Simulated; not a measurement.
# Timings for K2PdF4: PBE, HSE06 and more

The system is a crystal of composition K2PdF4. A run at the HSE06 level (7 atoms, 4×4×4 k mesh) took 57 s, on 4 threads of an AMD EPYC 9R45 (Zen 5). Every run below took under five minutes.

Cell: 7 atoms, space group C2/m, edges of 5.584, 5.584 and 4.290 Å, angles of 91.3°, 91.3° and 63.9°, 17.15 Å³ per atom. Single points with forces, stress, bands on a path and fields on a grid, computed with an electronic-structure code. Settings: no spin polarisation. Hardware for each run: 4 threads of an AMD EPYC 9R45 (Zen 5).
- PBE (plane waves to 420 eV with PAW; 6×6×6 mesh): 2.6 s; gap 2.09 eV, pressure 2.8 GPa, largest force 0.194 eV/Å
- r²SCAN (plane waves to 500 eV with PAW; 6×6×6 mesh): 4.6 s; gap 2.50 eV, pressure 0.0 GPa, largest force 0.001 eV/Å
- HSE06 (plane waves to 420 eV with PAW; 4×4×4 mesh): 57 s; gap 4.36 eV, pressure 0.8 GPa, largest force 0.185 eV/Å
- PBE0 (plane waves to 420 eV with PAW; 4×4×4 mesh): 60 s; gap 5.16 eV, pressure 0.7 GPa, largest force 0.179 eV/Å

No ratio to PBE is drawn for r²SCAN, HSE06 or PBE0, since the runs differ in settings.

Starting cell: 7 atoms, space group C2/m, edges of 5.576, 5.576 and 4.263 Å, angles of 90.9°, 90.9° and 64.2°, 17.05 Å³ per atom. Relaxations of cell and atoms, run with an electronic-structure code. Settings: a 6×6×6 k mesh; no spin polarisation.
- PBE (plane waves to 420 eV with PAW): 2.8 min on 1 thread of an Arm Neoverse V2; relaxed volume 18.67 Å³/atom, gap 1.95 eV
- r²SCAN (plane waves to 500 eV with PAW): 4.0 min on 1 thread of an Arm Neoverse V1; relaxed volume 17.16 Å³/atom, gap 2.50 eV

No ratio is drawn from the two times, since the runs differ in hardware and settings.

The HSE06 run was launched with `dft run input.yaml --threads 4 --pin off --max-ram 5529MiB --backend cpu --events-out ev --progress --plain --runs-dir out`.

Times are wall-clock times, each measured once on a shared host, where other jobs can slow it. The times of the program are those of a development build of December 2026. Gaps are read on the k mesh, which can miss the band edges. Results belong to these settings; their convergence is not shown here.
